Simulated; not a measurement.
# How long does r²SCAN take for HgTeO3?

The system is a crystal of composition HgTeO3. A run at the r²SCAN level (10 atoms, 6×6×6 k mesh) finished in 2.1 min, on 1 thread of an Arm Neoverse N1.

Cell: 10 atoms, space group R3c, edges of 6.554 Å, angles of 55.5°, 17.82 Å³ per atom. Single points with forces and stress, run with an electronic-structure code. Settings: a 6×6×6 k mesh; no spin polarisation. Hardware for each run: 1 thread of an Arm Neoverse N1.
- PBE (plane waves to 420 eV with PAW; also bands on a path, DOS, Bader charges, populations and fields on a grid): 11 min; gap 2.27 eV, pressure 0.0 GPa, largest force 0.002 eV/Å
- r²SCAN (plane waves to 500 eV with PAW): 2.1 min; gap 2.56 eV, pressure −4.1 GPa, largest force 0.856 eV/Å

No cost ratio is given, since the runs differ in settings.

The r²SCAN run was launched with `dft run input.yaml --threads 1 --pin off --max-ram 2560MiB --backend cpu --events-out ev --progress --plain --runs-dir out`.

Each time is the wall time of a single run on a host shared with other jobs, which makes it rough. The times of the program are those of a development build of December 2026. Gaps are read on the k mesh, which can miss the band edges. The results hold for the settings shown, and need not be converged.
